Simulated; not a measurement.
# How long does CCSD(T) take for C4H9BS?

C4H9BS (SMILES [BH2-]1C2CCC[S+]12) has 15 atoms, and is taken here as neutral and with spin multiplicity 1. A run at the CCSD(T)/def2-SVP level (133 basis functions) took 18 s, on 4 threads of an Arm Neoverse V1.

Neighbour distances include: C–S 1.83 to 1.87 Å, B–S 2.02 Å, C–C 1.52 to 1.53 Å, B–C 1.57 Å. Single points, run with an electronic-structure code. Hardware for each run: 4 threads of an Arm Neoverse V1.
- MP2 (def2-TZVPP, 323 functions; 10 frozen orbitals): 12 s; energy −579.96304 hartree, correlation energy −0.97724 hartree
- CCSD(T) (def2-SVP, 133 functions; 10 frozen orbitals): 18 s; energy −579.54021 hartree, correlation energy −0.88942 hartree

No cost ratio is given, since the runs differ in settings.

Another geometry was used too. Neighbour distances include: C–S 1.83 to 1.85 Å, B–S 1.98 Å, C–C 1.52 to 1.53 Å, B–C 1.57 Å. Single point, computed with an electronic-structure code. Settings: def2-SVP (133 functions); no search from other starts. r²SCAN-D4 took 1.9 s on 4 threads of an Arm Neoverse V1. Result: energy −580.47485 hartree.

The CCSD(T)/def2-SVP run was launched with `dft run input.yaml --threads 4 --pin off --max-ram 7830MiB --events-out events.jsonl --progress --plain --runs-dir runs`.

Each time is the wall time of a single run on a shared host, where other jobs can slow it. The program was a development build of December 2026, and later builds may differ in speed. Unless noted, its times include a search for a lower state from other starts. Results belong to these settings; their convergence is not shown here.
